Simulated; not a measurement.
# What HF and r²SCAN cost for C4H6F2S2

C4H6F2S2 (SMILES FC1(F)CCSCS1) has 14 atoms, and is taken here as neutral and with spin multiplicity 1. A run at the r²SCAN-D4/def2-SVP level (150 basis functions) took 2.8 s, on 4 threads of an Arm Neoverse V1. Every run below took under ten seconds.

Neighbour distances: C–S 1.81 to 1.84 Å, C–F 1.35 to 1.36 Å, C–C 1.52 to 1.53 Å, C–H 1.09 Å. Single points, run with an electronic-structure code. Each run used 4 threads of an Arm Neoverse V1.

| Method | Basis | Energy (hartree) | Wall time | Notes |
| --- | --- | --- | --- | --- |
| r²SCAN-D4 | def2-SVP (150 functions) | −1151.35881 | 2.8 s | no search from other starts |
| HF | STO-3G (54 functions) | −1135.57952 | 0.28 s |  |

No ratio is drawn from the two times, since the runs differ in settings.

The r²SCAN-D4/def2-SVP run was launched with `dft run input.yaml --threads 4 --pin off --max-ram 7830MiB --events-out events.jsonl --progress --plain --runs-dir runs`.

Times are wall-clock times, each measured once on a host shared with other jobs, which makes it rough. The times of the program are those of a development build of December 2026. Unless noted, its times include a search for a lower state from other starts. Results belong to these settings; their convergence is not shown here.
